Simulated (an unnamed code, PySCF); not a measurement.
# What r²SCAN and CCSD(T) cost for C4H6OSi

C4H6OSi (SMILES C=C1C=CO[SiH2]1) has 12 atoms, and is taken here as neutral and with spin multiplicity 1. A run at the CCSD(T)/def2-SVP level (118 basis functions) took 16 s in the unnamed code, on 2 threads of an Arm Neoverse V2.

Neighbour distances include: Si–O 1.72 Å, Si–C 1.88 Å, C–O 1.35 Å, C–C 1.34 to 1.46 Å. Single points, run with the unnamed code. Each run used 2 threads of an Arm Neoverse V2.

| Method | Basis | Energy (hartree) | Correlation energy (hartree) | Wall time | Notes |
| --- | --- | --- | --- | --- | --- |
| MP2 | def2-TZVPP (281 functions) | −519.83852 | −0.98096 | 9.3 s | 10 frozen orbitals |
| CCSD(T) | def2-SVP (118 functions) | −519.36346 | −0.87667 | 16 s | 10 frozen orbitals |

No ratio is drawn from the two times, since the runs differ in settings.

Another geometry was used too. Neighbour distances include: Si–O 1.66 Å, Si–C 1.89 Å, C–O 1.36 Å, C–C 1.33 to 1.46 Å. NMR calculation with field gradients, computed with PySCF 2.14.0 (with in-house routines). Settings: pcSseg-1 (139 functions); density fitting; PBE0. Result: mean C shielding 46.8 ppm, mean H shielding 25.83 ppm, HOMO–LUMO gap 5.38 eV.

Neighbour distances include: Si–O 1.66 Å, Si–C 1.89 Å, C–O 1.36 Å, C–C 1.33 to 1.46 Å. Single point, computed with the unnamed code. Settings: def2-SVP (118 functions); no search from other starts. r²SCAN-D4 took 2.4 s on 2 threads of an Arm Neoverse V2. Result: energy −520.31614 hartree.

The CCSD(T)/def2-SVP run was launched with `dft run input.yaml --threads 2 --pin off --max-ram 4350MiB --events-out events.jsonl --progress --plain --runs-dir runs`.

Times are wall-clock times, each measured once on a host shared with other jobs, which makes it rough. The unnamed code was a development build of December 2026, and later builds may differ in speed. Unless noted, its times include a search for a lower state from other starts. Results belong to these settings; their convergence is not shown here.
